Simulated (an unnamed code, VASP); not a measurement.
# Si62Sb: results and run times by method

The system is a supercell of composition Si62Sb with a charge of +1 per cell. A run at the HSE06 level (63 atoms, 1×1×1 k mesh) finished in VASP, with 1 MPI rank on an Intel Xeon.

Cell: 63 atoms, edges of 10.866 Å, angles of 90°, 20.36 Å³ per atom. Single points with forces and populations, run with the unnamed code. Settings: no spin polarisation. Each one ran with one NVIDIA H100 GPU and 2 threads of an AMD EPYC 7R13 (Zen 3).

| Method | Basis | k mesh | Gap (eV) | Largest force (eV/Å) | Wall time | Notes |
| --- | --- | --- | --- | --- | --- | --- |
| PBE | PAW, 420 eV | 1×1×1 shifted | 0.58 | 0.039 | 33 s | symmetry off; also analysis of states |
| PBEsol | PAW, 420 eV | 2×2×2 shifted | 0.56 | 0.449 | 21 s |  |
| r²SCAN | PAW, 500 eV | 1×1×1 shifted | 0.51 | 0.148 | 37 s | symmetry off; also analysis of states |

No ratio to PBE is drawn for r²SCAN, since the runs differ in settings.

The cell is the same as above. Single points with forces and stress, run with VASP 6.6.1. Settings: plane waves to 400 eV with PAW (Sb, Si); a 1×1×1 k mesh; no spin polarisation.

| Method | Largest force (eV/Å) | Hardware | Notes |
| --- | --- | --- | --- |
| PBEsol | 0.432 | 1 MPI rank, AMD EPYC 9R14 (Zen 4) | also fields on a grid |
| HSE06 | 0.492 | 1 MPI rank, Intel Xeon | PRECFOCK = Fast |

HSE06 includes a first step with PBE.

Each step of the HSE06 run was launched with `mpirun -np 1 vasp_gam > vasp.out`.

Times are wall-clock times, each measured once on a shared host, where other jobs can slow it. Other jobs may have used the GPU too. The times of the unnamed code are those of a development build of December 2026. Gaps lie between the cell's highest filled and lowest empty level on the k mesh. The results hold for the settings shown, and need not be converged.
